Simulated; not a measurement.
# The cost of calculations on Al2H5S

Al2H5S has 8 atoms, and is taken here with a charge of +1 and with spin multiplicity 1. A run at the CCSD(T)/def2-TZVPP level (196 basis functions) finished in 10 s, on 2 threads of an AMD EPYC 9R45 (Zen 5). Every run below took under a minute.

Neighbour distances: Al–Al 2.72 Å, S–H 1.34 to 1.41 Å, Al–H 1.58 to 1.59 Å. No bond of normal length joins Al2H2 and H3S, which come within 3.29 Å. Single points, run with an electronic-structure code. Settings: def2-TZVPP (196 functions). Hardware for each run: 2 threads of an AMD EPYC 9R45 (Zen 5).
- PBE-D4: 0.70 s; energy −885.26378 hartree
- r²SCAN-D4: 1.2 s; energy −885.61538 hartree
- B3LYP-D4: 1.0 s; energy −885.78830 hartree
- PBE0-D4: 0.95 s; energy −885.33934 hartree, HOMO–LUMO gap 2.67 eV
- ωB97M-V: 2.8 s; energy −885.62677 hartree
- CCSD(T) (15 frozen orbitals): 10 s; energy −884.35264 hartree, correlation energy −0.40153 hartree

With matching settings and hardware, ωB97M-V took about 2.3 times as long as r²SCAN-D4, and CCSD(T) about 8.3 times. No ratio to r²SCAN-D4 is drawn for PBE0-D4, because of a very short run.

The CCSD(T) run was launched with `dft run in.yaml --threads 2 --pin off --events-out ev --progress --plain --max-ram 4352MiB`.

Times are wall-clock times, each measured once on a host shared with other jobs, which makes it rough. The times of the program are those of a development build of December 2026. Unless noted, its times include a search for a lower state from other starts. The results hold for the settings shown, and need not be converged.
